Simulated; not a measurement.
Timings for Ge2Te: PBE, CCSD(T) and more

Ge2Te has 3 atoms, and is taken here with a charge of +1 and with spin multiplicity 2. A run at the CCSD(T)/def2-SVP level (90 basis functions) needed 66 s, on 4 threads of an Arm Neoverse N1, building on an earlier run. Every run below took under five minutes.

Neighbour distances: Ge–Te 2.34 Å, Ge–Ge 2.49 Å. Single points, run with an electronic-structure code. Settings: unrestricted; no search from other starts; core potential; started from an earlier run. Hardware for each run: 4 threads of an Arm Neoverse N1.

Method     Basis                      Energy (hartree)  Correlation energy (hartree)  Wall time  Notes
PBE-D4     def2-TZVP (146 functions)  −4421.14278       –                             23 s       also forces
B97M-V     def2-TZVP (146 functions)  −4420.96251       –                             85 s
r²SCAN-D4  def2-TZVP (146 functions)  −4421.84217       –                             82 s
LC-ωPBE    def2-TZVP (146 functions)  −4421.18948       –                             28 s
PBE0-D4    def2-TZVP (146 functions)  −4421.24703       –                             36 s
CCSD(T)    def2-SVP (90 functions)    −4417.48243       −0.52859                      66 s       22 frozen orbitals

No ratio to PBE-D4/def2-TZVP is drawn for the higher levels, since the runs differ in settings. ⟨S²⟩ of the unrestricted determinant reaches 1.44, against 0.75 for a pure spin state.

The CCSD(T)/def2-SVP run was launched with:
    dft run in.yaml --threads 4 --pin off --events-out ev --progress --plain --max-ram 3916MiB

Times are wall-clock times, each measured once on a shared host, where other jobs can slow it. The program was a development build of December 2026, and later builds may differ in speed. The results hold for the settings shown, and need not be converged.
